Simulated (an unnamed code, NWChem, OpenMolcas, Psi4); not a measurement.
# Timings for AlNH3O: PBE, CCSD(T) and more

AlNH3O has 6 atoms, and is taken here with a charge of +1 and with spin multiplicity 1. A run at the CCSD(T)/def2-SVPD level (91 basis functions) finished in 14 s in the unnamed code, on 1 thread of an Arm Neoverse V1.

Neighbour distances: Al–O 1.71 Å, Al–N 1.77 Å, O–H 0.96 Å, N–H 1.01 Å. Single points, run with the unnamed code. Settings: def2-SVPD (91 functions). Each run used 1 thread of an Arm Neoverse V1.

| Method | Energy (hartree) | Correlation energy (hartree) | HOMO–LUMO gap (eV) | Wall time | Notes |
| --- | --- | --- | --- | --- | --- |
| PBE | −373.52420 | – | 1.12 | 5.7 s |  |
| revPBE | −373.71463 | – | 1.17 | 5.7 s |  |
| r²SCAN | −373.70931 | – | 1.69 | 9.3 s |  |
| HF | −372.58668 | – | 9.38 | 2.2 s |  |
| B3LYP | −373.82595 | – | 2.68 | 5.4 s |  |
| PBE0 | −373.54372 | – | 3.28 | 5.7 s |  |
| ωB97M-V | −373.74619 | – | 7.51 | 59 s |  |
| B2PLYP | −373.57603 | – | – | 8.4 s | 7 frozen orbitals |
| MP2 | −373.02221 | −0.43554 | – | 3.6 s | 7 frozen orbitals |
| RPA@PBE | −373.23146 | −0.67601 | – | 11 s | 7 frozen orbitals |
| CCSD(T) | −373.04970 | −0.46303 | – | 14 s | 7 frozen orbitals |

At the same numerical settings on the same kind of machine, ωB97M-V took about 6.4 times as long as r²SCAN, B2PLYP about 0.90 times and MP2 about 0.39 times. A ratio under one can come from fewer iterations or a quieter host. No ratio to r²SCAN is drawn for RPA@PBE or CCSD(T), because of different settings or searches for a lower state. MP2 gives 94 % of the correlation energy of CCSD(T).

The geometry is the same as above. Single points, computed with Psi4 1.11. Settings: def2-SVPD (91 functions).

| Method | Energy (hartree) | Correlation energy (hartree) | HOMO–LUMO gap (eV) | Hardware | Notes |
| --- | --- | --- | --- | --- | --- |
| PBE | −373.52420 | – | 1.12 | 1 thread, Intel Xeon 6975P-C (Granite Rapids) |  |
| r²SCAN | −373.70928 | – | 1.69 | 1 thread, Intel Xeon 6975P-C (Granite Rapids) | also forces |
| HF | −372.58668 | – | 9.38 | 1 thread, AMD EPYC 9R45 (Zen 5) | also forces |
| ωB97M-V | −373.74619 | – | 7.50 | 1 thread, AMD EPYC 9R45 (Zen 5) |  |
| B2PLYP | −373.57603 | – | – | 1 thread, AMD EPYC 9R45 (Zen 5) | 7 frozen orbitals; density fitting for correlation |
| MP2 | −373.02221 | −0.43554 | – | 1 thread, AMD EPYC 9R45 (Zen 5) | 7 frozen orbitals |
| MP3 | −373.02736 | −0.44068 | – | 1 thread, Intel Xeon 6975P-C (Granite Rapids) | 7 frozen orbitals |
| CCSD | −373.03556 | −0.44888 | – | 1 thread, AMD EPYC 9R45 (Zen 5) | 7 frozen orbitals |

No ratio to PBE is drawn for the higher levels, since the runs differ in hardware or settings. MP2 gives 97 % of the correlation energy of CCSD.

The geometry is the same as above. Single points, run with OpenMolcas 26.06. Settings: def2-SVPD (91 functions). Hardware for each run: 1 thread of an AMD EPYC 7R43 (Zen 3).

| Method | Energy (hartree) | Correlation energy (hartree) | HOMO–LUMO gap (eV) | Notes |
| --- | --- | --- | --- | --- |
| PBE | −373.52420 | – | 1.12 |  |
| r²SCAN | −373.70931 | – | 1.69 |  |
| HF | −372.58668 | – | 9.38 |  |
| B3LYP | −373.82595 | – | 2.68 |  |
| B2PLYP | −373.57603 | – | – | 7 frozen orbitals |
| MP2 | −373.02221 | −0.43554 | – | 7 frozen orbitals |
| CCSD(T) | −373.04970 | −0.46302 | – | 7 frozen orbitals |

MP2 gives 94 % of the correlation energy of CCSD(T).

The geometry is the same as above. Single points, run with NWChem 7.3.0. Settings: def2-SVPD (91 functions). Hardware for each run: 1 thread of an Intel Xeon at 2.3 GHz.

| Method | Energy (hartree) | Correlation energy (hartree) | Notes |
| --- | --- | --- | --- |
| PBE | −373.52420 | – |  |
| HF | −372.58668 | – |  |
| PBE0 | −373.54372 | – |  |
| MP2 | −373.02221 | −0.43554 | 7 frozen orbitals |
| CCSD(T) | −373.04970 | −0.46303 | 7 frozen orbitals |

With matching settings and hardware, PBE0 took about as long as PBE. No ratio to PBE is drawn for MP2 or CCSD(T), since the runs differ in settings. MP2 gives 94 % of the correlation energy of CCSD(T).

The CCSD(T) (unnamed code) run was launched with `dft run job.yaml --threads 1 --pin off --max-ram 3480MiB --events-out events.jsonl --progress --plain --runs-dir runs`.

Each time is the wall time of a single run on a shared host, where other jobs can slow it. The unnamed code was a development build of December 2026, and later builds may differ in speed. Unless noted, its times include a search for a lower state from other starts. The results hold for the settings shown, and need not be converged.
